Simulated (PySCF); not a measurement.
# How long does PBE0 take for C5H6S2?

C5H6S2 (SMILES CSc1ccsc1) has 13 atoms, and is taken here as neutral and with spin multiplicity 1. An NMR calculation at the PBE0/pcSseg-2 level (350 basis functions) finished in 59 s in PySCF, on 1 thread of an Arm Neoverse V1. Every run below took under five minutes.

Neighbour distances: C–S 1.70 to 1.79 Å, C–C 1.36 to 1.43 Å, C–H 1.08 to 1.09 Å. NMR calculations, computed with PySCF 2.14.0 (with in-house routines). Settings: pcSseg-2 (350 functions); density fitting. Each run used 1 thread of an Arm Neoverse V1.
- KT3: 79 s; mean C shielding 81.3 ppm, mean H shielding 26.97 ppm, HOMO–LUMO gap 3.81 eV
- B97-2: 55 s; mean C shielding 75.6 ppm, mean H shielding 26.93 ppm, HOMO–LUMO gap 5.31 eV
- PBE0 (also field gradients): 59 s; mean C shielding 74.1 ppm, mean H shielding 26.79 ppm, HOMO–LUMO gap 5.57 eV
- ωB97X-D: 76 s; mean C shielding 72.2 ppm, mean H shielding 26.90 ppm, HOMO–LUMO gap 9.03 eV

On like hardware and at like settings, ωB97X-D took about as long as KT3. No ratio to KT3 is drawn for PBE0, since the runs differ in settings.

Times are wall-clock times, each measured once on a host shared with other jobs, which makes it rough. The results hold for the settings shown, and need not be converged.
